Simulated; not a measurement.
# C6H5Cl3: results and run times by method

C6H5Cl3 (SMILES ClCC1=CC(Cl)C(Cl)=C1) has 14 atoms, and is taken here as neutral and with spin multiplicity 3, which need not be its ground state. A run at the PBE0/def2-SVPD level (241 basis functions) finished in 22 s, on 4 threads of an Arm Neoverse V1. Every run below took under a minute.

Neighbour distances: C–Cl 1.72 to 1.82 Å, C–C 1.36 to 1.52 Å, C–H 1.10 to 1.11 Å. Single point, run with an electronic-structure code. Settings: def2-SVPD (241 functions); unrestricted. PBE0 took 22 s on 4 threads of an Arm Neoverse V1. Result: energy −1610.82509 hartree.

Another geometry was used too. Neighbour distances: C–Cl 1.70 to 1.80 Å, C–C 1.34 to 1.50 Å, C–H 1.07 to 1.09 Å. Single point, run with an electronic-structure code. Settings: def2-SVP (163 functions); unrestricted; no search from other starts. r²SCAN-D4 took 6.9 s on 4 threads of an Arm Neoverse V1. Result: energy −1611.29711 hartree.

The PBE0/def2-SVPD run was launched with `dft run input.yaml --threads 4 --pin off --max-ram 7830MiB --events-out events.jsonl --progress --plain --runs-dir runs`.

Times are wall-clock times, each measured once on a shared host, where other jobs can slow it. The times of the program are those of a development build of December 2026. Unless noted, its times include a search for a lower state from other starts. Results belong to these settings; their convergence is not shown here.
